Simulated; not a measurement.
# How long does CCSD(T) take for GaNHOClF?

GaNHOClF (SMILES O=[NH+][Ga]([F])[Cl]) has 6 atoms, and is taken here with a charge of +1 and with spin multiplicity 1. A run at the CCSD(T)/def2-SVP level (97 basis functions) finished in 17 s, on 1 thread of an Intel Xeon at 2.7 GHz. Every run below took under a minute.

Neighbour distances include: Ga–Cl 2.07 Å, Ga–F 1.71 Å, Ga–N 2.16 Å, N–O 1.19 Å. Single points, computed with an electronic-structure code. Each run used 1 thread of an Intel Xeon at 2.7 GHz.

| Method | Basis | Energy (hartree) | Correlation energy (hartree) | HOMO–LUMO gap (eV) | Wall time | Notes |
| --- | --- | --- | --- | --- | --- | --- |
| PBE0 | def2-TZVPD (226 functions) | −2614.66037 | – | 4.44 | 15 s | also forces |
| MP2 | def2-TZVPP (197 functions) | −2612.99835 | −1.06907 | – | 9.6 s | 17 frozen orbitals |
| CCSD(T) | def2-SVP (97 functions) | −2612.13298 | −0.90155 | – | 17 s | 17 frozen orbitals |

No ratio to PBE0/def2-TZVPD is drawn for MP2/def2-TZVPP or CCSD(T)/def2-SVP, since the runs differ in settings.

Another geometry was used too. Neighbour distances include: Ga–Cl 2.07 Å, Ga–F 1.76 Å, Ga–N 2.24 Å, N–O 1.17 Å. Single point, run with an electronic-structure code. Settings: def2-SVP (97 functions); no search from other starts. r²SCAN-D4 took 2.2 s on 1 thread of an Intel Xeon at 2.7 GHz. Result: energy −2614.46057 hartree, HOMO–LUMO gap 1.96 eV.

The CCSD(T)/def2-SVP run was launched with `dft run input.yaml --threads 1 --pin off --max-ram 2610MiB --events-out events.jsonl --progress --plain --runs-dir runs`.

Each time is the wall time of a single run on a host shared with other jobs, which makes it rough. The program was a development build of December 2026, and later builds may differ in speed. Unless noted, its times include a search for a lower state from other starts. Results belong to these settings; their convergence is not shown here.
